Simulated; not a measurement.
# What PBE and r²SCAN cost for In2GeO4

The system is a crystal of composition In2GeO4. A run at the r²SCAN level (14 atoms, 6×6×6 k mesh) finished in 48 s, on 1 thread of an Intel Xeon at 2.7 GHz. Every run below took under a minute.

Cell: 14 atoms, space group Fd-3m, edges of 6.599 Å, angles of 60°, 14.51 Å³ per atom. Single points with forces and stress, run with an electronic-structure code. Settings: no spin polarisation. Each one ran with 1 thread of an Intel Xeon at 2.7 GHz.
- PBE (plane waves to 420 eV with PAW; 4×4×4 mesh): 13 s; gap 2.00 eV, pressure 0.0 GPa, largest force 0.003 eV/Å
- r²SCAN (plane waves to 500 eV with PAW; 6×6×6 mesh): 48 s; gap 2.19 eV, pressure −4.9 GPa, largest force 0.283 eV/Å

No ratio is drawn from the two times, since the runs differ in settings.

The r²SCAN run was launched with `dft run input.yaml --threads 1 --pin off --max-ram 2560MiB --backend cpu --events-out ev --progress --plain --runs-dir out`.

Times are wall-clock times, each measured once on a host shared with other jobs, which makes it rough. The times of the program are those of a development build of December 2026. Gaps are read on the k mesh, which can miss the band edges. Results belong to these settings; their convergence is not shown here.
